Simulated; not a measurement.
# ZnSiNH4: results and run times by method

ZnSiNH4 has 7 atoms, and is taken here with a charge of +1 and with spin multiplicity 1. A run at the r²SCAN-D4/def2-SVP level (83 basis functions) finished in 2.4 s, on 1 thread of an Intel Xeon Platinum 8259CL (Cascade Lake). Every run below took under ten seconds.

Neighbour distances: Zn–Si 2.40 Å, Zn–N 2.37 Å, Si–H 1.49 Å, N–H 1.02 Å. Single points, computed with an electronic-structure code. Hardware for each run: 1 thread of an Intel Xeon Platinum 8259CL (Cascade Lake).
- r²SCAN-D4 (def2-SVP, 83 functions; no search from other starts): 2.4 s; energy −2125.27663 hartree, HOMO–LUMO gap 1.63 eV
- HF (STO-3G, 36 functions): 2.4 s; energy −2098.74342 hartree

No ratio is drawn from the two times, since the runs differ in settings.

The r²SCAN-D4/def2-SVP run was launched with `dft run input.yaml --threads 1 --pin off --max-ram 2610MiB --events-out events.jsonl --progress --plain --runs-dir runs`.

Each time is the wall time of a single run on a host shared with other jobs, which makes it rough. The times of the program are those of a development build of December 2026. Unless noted, its times include a search for a lower state from other starts. The results hold for the settings shown, and need not be converged.
